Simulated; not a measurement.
# Timings for C10H18O4: PBE and PBE0

C10H18O4 has 32 atoms, and is taken here with a charge of −1 and with spin multiplicity 2. A run at the PBE0-D4/def2-SVP level (286 basis functions) needed 23 s, on 4 threads of an Arm Neoverse V2.

Neighbour distances: C–O 1.22 to 1.45 Å, C–C 1.51 to 1.53 Å, C–H 1.10 to 1.11 Å. Single points, run with an electronic-structure code. Settings: def2-SVP (286 functions); unrestricted; no search from other starts. Hardware for each run: 4 threads of an Arm Neoverse V2.

| Method | Energy (hartree) | Wall time | Notes |
| --- | --- | --- | --- |
| PBE-D4 | −691.47402 | 16 s | started from an earlier run |
| PBE0-D4 | −691.51145 | 23 s |  |

No ratio is drawn from the two times, since the runs differ in settings. The highest filled level lies above zero in at least one run, where the extra charge is then held only by the finite basis.

The PBE0-D4 run was launched with `dft run in.yaml --threads 4 --pin off --events-out ev --progress --plain --max-ram 6963MiB`.

Times are wall-clock times, each measured once on a host shared with other jobs, which makes it rough. The times of the program are those of a development build of December 2026. The results hold for the settings shown, and need not be converged.
